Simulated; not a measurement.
# The cost of calculations on ReIr

The system is a crystal of composition ReIr. A relaxation of cell and atoms at the r²SCAN level (2 atoms, 24×24×12 k mesh) finished in 3.7 min, on 1 thread of an Arm Neoverse V2. Every run below took under five minutes.

Starting cell: 2 atoms, space group P-6m2, edges of 2.774, 2.774 and 4.382 Å, angles of 90°, 90° and 120°, 14.60 Å³ per atom. Relaxations of cell and atoms, computed with an electronic-structure code. Settings: a 24×24×12 k mesh; no spin polarisation. Each one ran with 1 thread of an Arm Neoverse V2.
- PBE (plane waves to 420 eV with PAW): 1.7 min; relaxed volume 14.60 Å³/atom, no gap
- r²SCAN (plane waves to 500 eV with PAW): 3.7 min; relaxed volume 14.33 Å³/atom, no gap

No ratio is drawn from the two times, since the runs differ in settings.

The r²SCAN run was launched with `dft run input.yaml --threads 1 --pin off --max-ram 2560MiB --backend cpu --events-out ev --progress --plain --runs-dir out`.

Times are wall-clock times, each measured once on a shared host, where other jobs can slow it. The times of the program are those of a development build of December 2026. Results belong to these settings; their convergence is not shown here.
